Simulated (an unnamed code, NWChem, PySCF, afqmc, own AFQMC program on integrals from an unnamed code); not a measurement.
# BH3O: results and run times by method

BH3O (SMILES BO) has 5 atoms, and is taken here as neutral and with spin multiplicity 1.

Neighbour distances: B–O 1.35 Å, O–H 0.96 Å, B–H 1.20 Å. Single points, computed with the unnamed code.

| Method | Basis | Energy (hartree) | Correlation energy (hartree) | Wall time | Hardware | Notes |
| --- | --- | --- | --- | --- | --- | --- |
| PBE | pcseg-1 (43 functions) | −101.75507 | – | 0.74 s | 1 thread, Intel Xeon at 2.5 GHz (Skylake/Cascade Lake) |  |
| SVWN5 | pcseg-1 (43 functions) | −101.03259 | – | 0.51 s | 1 thread, Intel Xeon at 2.5 GHz (Skylake/Cascade Lake) |  |
| B97M-V | pcseg-1 (43 functions) | −101.86069 | – | 3.3 s | 1 thread, Intel Xeon at 2.5 GHz (Skylake/Cascade Lake) |  |
| r²SCAN | STO-3G (13 functions) | −100.48962 | – | 1.6 s | 1 thread, Arm Neoverse V1 |  |
| HF | pcseg-1 (43 functions) | −101.29982 | – | 0.25 s | 1 thread, Intel Xeon at 2.5 GHz (Skylake/Cascade Lake) |  |
| B3LYP | pcseg-1 (43 functions) | −101.89547 | – | 0.71 s | 1 thread, Intel Xeon at 2.5 GHz (Skylake/Cascade Lake) |  |
| LC-ωPBE | pcseg-1 (43 functions) | −101.82216 | – | 1.6 s | 1 thread, Intel Xeon at 2.5 GHz (Skylake/Cascade Lake) |  |
| ωB97M-V | pcseg-1 (43 functions) | −101.83788 | – | 3.0 s | 1 thread, Intel Xeon at 2.5 GHz (Skylake/Cascade Lake) |  |
| B2PLYP | pcseg-1 (43 functions) | −101.78401 | – | 1.5 s | 1 thread, Intel Xeon at 2.5 GHz (Skylake/Cascade Lake) | 2 frozen orbitals |
| MP2 | pcseg-1 (43 functions) | −101.57709 | −0.27728 | 0.43 s | 1 thread, Intel Xeon at 2.5 GHz (Skylake/Cascade Lake) | 2 frozen orbitals |
| RPA@PBE | pcseg-1 (43 functions) | −101.73460 | −0.45015 | 1.4 s | 1 thread, Intel Xeon at 2.5 GHz (Skylake/Cascade Lake) | 2 frozen orbitals |
| CCSD(T) | pcseg-1 (43 functions) | −101.60159 | −0.30177 | 0.84 s | 1 thread, Intel Xeon at 2.5 GHz (Skylake/Cascade Lake) | 2 frozen orbitals |
| CCSDT | STO-3G (13 functions) | −100.09450 | −0.11089 | 0.16 s | 1 thread, Arm Neoverse V1 | 2 frozen orbitals |
| CCSDT(Q) | STO-3G (13 functions) | −100.09429 | −0.11068 | 0.20 s | 1 thread, Arm Neoverse V1 | 2 frozen orbitals |
| CCSDTQ | STO-3G (13 functions) | −100.09424 | −0.11062 | 2.0 s | 1 thread, Arm Neoverse V1 | 2 frozen orbitals |
| full CI | STO-3G (13 functions) | −100.09421 | – | 1.0 s | 1 thread, Arm Neoverse V1 | 2 frozen orbitals |

With matching settings and hardware, ωB97M-V/pcseg-1 took about 0.90 times as long as B97M-V/pcseg-1, B2PLYP/pcseg-1 about 0.45 times and RPA@PBE/pcseg-1 about 0.43 times. A ratio under one can come from fewer iterations or a quieter host. No ratio to B97M-V/pcseg-1 is drawn for the other higher levels, because of different hardware or settings, a very short run or possibly different loads on the hosts. MP2/pcseg-1 gives 92 % of the correlation energy of CCSD(T)/pcseg-1.

Neighbour distances: B–O 1.35 Å, O–H 0.96 Å, B–H 1.20 Å. Single point, computed with afqmc (an in-house AFQMC program). Settings: cc-pVDZ (43 functions); 12 correlated electrons; integrals made beforehand. AFQMC/HF (phaseless, with the HF trial state; statistical error 3.05 millihartree) result: energy −101.64499 hartree.

Neighbour distances: B–O 1.35 Å, O–H 0.96 Å, B–H 1.20 Å. Single points, computed with PySCF 2.14.0. Settings: STO-6G (13 functions). Each one ran with 1 thread of an Arm Neoverse V1.

| Method | Energy (hartree) | Correlation energy (hartree) | HOMO–LUMO gap (eV) | Dipole (D) | Notes |
| --- | --- | --- | --- | --- | --- |
| PBE | −101.38201 | – | 6.79 | 1.91 |  |
| r²SCAN | −101.46937 | – | 7.63 | 1.85 |  |
| PBE0 | −101.40098 | – | 9.84 | 1.81 |  |
| B2PLYP | −101.35917 | – | – | – | 2 frozen orbitals |
| MP2 | −101.03646 | −0.08392 | – | – | 2 frozen orbitals |
| CISD | −101.05602 | −0.10348 | – | – | 2 frozen orbitals |
| CCSD(T) | −101.06337 | −0.11082 | – | – | 2 frozen orbitals |
| CCSDT | −101.06399 | −0.11144 | – | – | 2 frozen orbitals |

No ratio to PBE is drawn for the higher levels, because of a very short run. CCSDT lies 0.62 millihartree below CCSD(T).

The geometry is the same as just above. Single points, computed with NWChem 7.3.0.

| Method | Basis | Energy (hartree) | Correlation energy (hartree) | HOMO–LUMO gap (eV) | Dipole (D) | Notes |
| --- | --- | --- | --- | --- | --- | --- |
| FT97 | cc-pVTZ-DK (102 functions) | −101.98175 | – | 6.19 | 1.56 | ZORA; density fitting with weigend coulomb fitting |
| r²SCAN | 6-311+G** (62 functions) | −101.87748 | – | 6.66 | 1.65 | also forces |
| B3LYP | 6-31G* (36 functions) | −101.90651 | – | 8.37 | 1.71 | Cartesian functions; also forces |
| B2PLYP | 3-21G (24 functions) | −101.20524 | – | – | – | 2 frozen orbitals |
| MP2 | 6-31G* (34 functions) | −101.57353 | −0.25391 | – | – | 2 frozen orbitals |
| CCSD(T) | 6-311G** (54 functions) | −101.68132 | −0.32640 | – | – | 2 frozen orbitals |

No ratio to FT97/cc-pVTZ-DK is drawn for the higher levels, since the runs differ in hardware or settings.

The AFQMC/HF/cc-pVDZ run was launched with `afqmc ham --method phaseless --trial hf --walkers 120 --populations 1 --least-time 40 --time-step 0.005 --steps-per-block 20 --equilibration-blocks 112 --max-blocks 600 --target-error 0.00126 --factor-cut 1e-05 --seed 9581 --taylor-order 6`.

Times are wall-clock times, each measured once on a shared host, where other jobs can slow it. The unnamed code was a development build of December 2026, and later builds may differ in speed. Unless noted, its times include a search for a lower state from other starts. The results hold for the settings shown, and need not be converged.
